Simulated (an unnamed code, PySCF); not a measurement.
# C3H9NSi: results and run times by method

C3H9NSi (SMILES CC(C)[Si]N) has 14 atoms, and is taken here as neutral and with spin multiplicity 1. A run at the CCSD(T)/def2-TZVPP level (292 basis functions) needed 4.3 min in the unnamed code, on 4 threads of an Arm Neoverse V2.

Neighbour distances include: Si–N 1.71 Å, Si–C 1.93 Å, C–C 1.52 to 1.53 Å, N–H 1.01 Å. Single points, computed with the unnamed code. Each one ran with 4 threads of an Arm Neoverse V2.

| Method | Basis | Energy (hartree) | Correlation energy (hartree) | HOMO–LUMO gap (eV) | Dipole (D) | Wall time | Notes |
| --- | --- | --- | --- | --- | --- | --- | --- |
| BLYP-D4 | def2-TZVPP (292 functions) | −463.98709 | – | 2.96 | – | 2.6 s |  |
| revPBE-D4 | def2-TZVPP (292 functions) | −463.97400 | – | 2.97 | – | 2.4 s |  |
| B97M-V | def2-TZVPP (292 functions) | −463.97580 | – | 3.35 | – | 11 s |  |
| r²SCAN-D4 | def2-TZVPP (292 functions) | −463.92096 | – | 3.24 | 2.03 | 5.5 s | also forces |
| HSE06-D4 | def2-TZVPP (292 functions) | −463.71110 | – | 4.04 | – | 3.7 s |  |
| PBE0-D4 | def2-TZVPP (292 functions) | −463.72886 | – | 4.81 | – | 3.4 s |  |
| r²SCAN0-D4 | def2-TZVPP (292 functions) | −463.90136 | – | 4.99 | – | 6.0 s |  |
| PBE-QIDH | def2-TZVPP (292 functions) | −463.60963 | – | – | – | 8.0 s | 9 frozen orbitals |
| MP2 | def2-QZVPP (568 functions) | −463.22148 | −0.90872 | – | – | 40 s | 9 frozen orbitals |
| RPA@PBE | def2-TZVPP (292 functions) | −463.68169 | −1.43893 | – | – | 8.5 s | 9 frozen orbitals |
| CCSD(T) | def2-TZVPP (292 functions) | −463.23882 | −0.94327 | – | – | 4.3 min | 9 frozen orbitals |

At the same numerical settings on the same kind of machine, PBE-QIDH/def2-TZVPP took about 3.1 times as long as BLYP-D4/def2-TZVPP, RPA@PBE/def2-TZVPP about 3.3 times and CCSD(T)/def2-TZVPP about 98 times. No ratio to BLYP-D4/def2-TZVPP is drawn for r²SCAN-D4/def2-TZVPP or MP2/def2-QZVPP, since the runs differ in settings.

Neighbour distances include: Si–N 1.71 Å, Si–C 1.93 Å, C–C 1.52 to 1.53 Å, N–H 1.01 Å. Single points, computed with PySCF 2.14.0. Hardware for each run: 1 thread of an Intel Xeon at 2.5 GHz (Skylake/Cascade Lake).

| Method | Basis | Energy (hartree) | Correlation energy (hartree) | HOMO–LUMO gap (eV) | Dipole (D) | Notes |
| --- | --- | --- | --- | --- | --- | --- |
| r²SCAN | def2-SVP (119 functions) | −463.61506 | – | 3.30 | 2.24 | also forces |
| HF | def2-SVP (119 functions) | −461.99723 | – | 10.63 | 1.99 | also forces |
| PBE0 | def2-SVP (119 functions) | −463.42155 | – | 4.90 | 2.14 | also forces |
| MP2 | pcseg-1 (119 functions) | −462.83532 | −0.69163 | – | – | 9 frozen orbitals; also forces |
| CCSD(T) | 6-31+G* (112 functions) | −462.92065 | −0.72245 | – | – | 9 frozen orbitals |

The CCSD(T)/def2-TZVPP run was launched with `dft run in.yaml --threads 4 --pin off --events-out ev --progress --plain --max-ram 10444MiB`.

Each time is the wall time of a single run on a host shared with other jobs, which makes it rough. The times of the unnamed code are those of a development build of December 2026. Unless noted, its times include a search for a lower state from other starts. Results belong to these settings; their convergence is not shown here.
